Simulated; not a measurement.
Si18H24 at 2 levels of theory: results, times and hardware

Si18H24 has 42 atoms, and is taken here as neutral and with spin multiplicity 3, which need not be its ground state. A run at the PBE0-D4/def2-TZVP level (810 basis functions) finished in 37 s, on one NVIDIA H100 GPU and 2 threads of an AMD EPYC 7R13 (Zen 3). Every run below took under a minute.

Neighbour distances: Si–Si 2.35 to 2.37 Å, Si–H 1.51 Å. Single points, run with an electronic-structure code. Settings: def2-TZVP (810 functions); unrestricted; no search from other starts; density fitting. Each run used one NVIDIA H100 GPU and 2 threads of an AMD EPYC 7R13 (Zen 3).

Method   Energy (hartree)  Wall time  Notes
PBE-D4   −5222.94096       18 s       started from an earlier run
PBE0-D4  −5223.43548       37 s

No ratio is drawn from the two times, since the runs differ in settings.

The PBE0-D4 run was launched with:
    dft run in.yaml --threads 2 --pin off --events-out ev --progress --plain --max-ram 20480MiB --backend cuda --devices 0, --max-vram 18GiB

Each time is the wall time of a single run on a shared host, where other jobs can slow it. Other jobs may have used the GPU too. The program was a development build of December 2026, and later builds may differ in speed. Results belong to these settings; their convergence is not shown here.
